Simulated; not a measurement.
# What PBE and CCSD(T) cost for CH7Si

CH7Si has 9 atoms, and is taken here as neutral and with spin multiplicity 2. A run at the CCSD(T)/def2-TZVPP level (171 basis functions) finished in 19 s, on 2 threads of an AMD EPYC 9R45 (Zen 5). Every run below took under a minute.

Neighbour distances: Si–H 1.49 Å, C–H 1.09 Å. No bond of normal length joins CH4 and SiH3, which come within 3.37 Å. Single points, run with an electronic-structure code. Settings: unrestricted. Hardware for each run: 2 threads of an AMD EPYC 9R45 (Zen 5).

| Method | Basis | Energy (hartree) | Correlation energy (hartree) | Wall time | Notes |
| --- | --- | --- | --- | --- | --- |
| BLYP-D4 | def2-TZVPP (171 functions) | −331.73581 | – | 0.80 s |  |
| PBE-D4 | def2-TZVPP (171 functions) | −331.54434 | – | 0.85 s |  |
| B97M-V | def2-TZVPP (171 functions) | −331.69032 | – | 2.7 s |  |
| r²SCAN-D4 | def2-TZVPP (171 functions) | −331.70940 | – | 1.4 s |  |
| HF | STO-3G (21 functions) | −326.99769 | – | 0.10 s |  |
| B3LYP-D4 | def2-TZVPP (171 functions) | −331.80647 | – | 1.1 s |  |
| PBE0-D4 | def2-TZVPP (171 functions) | −331.58716 | – | 1.1 s |  |
| ωB97M-V | def2-TZVPP (171 functions) | −331.69017 | – | 3.4 s |  |
| PBE-QIDH | def2-TZVPP (171 functions) | −331.49395 | – | 1.4 s | 6 frozen orbitals |
| MP2 | def2-QZVPP (337 functions) | −331.19765 | −0.33557 | 4.0 s | 6 frozen orbitals |
| RPA@PBE | def2-TZVPP (171 functions) | −331.44949 | −0.62452 | 1.5 s | 6 frozen orbitals |
| CCSD(T) | def2-TZVPP (171 functions) | −331.22266 | −0.37199 | 19 s | 6 frozen orbitals |

No ratio to PBE-D4/def2-TZVPP is drawn for the higher levels, because of different settings or searches for a lower state.

The CCSD(T)/def2-TZVPP run was launched with `dft run in.yaml --threads 2 --pin off --events-out ev --progress --plain --max-ram 4352MiB`.

Times are wall-clock times, each measured once on a host shared with other jobs, which makes it rough. The times of the program are those of a development build of December 2026. Unless noted, its times include a search for a lower state from other starts. Results belong to these settings; their convergence is not shown here.
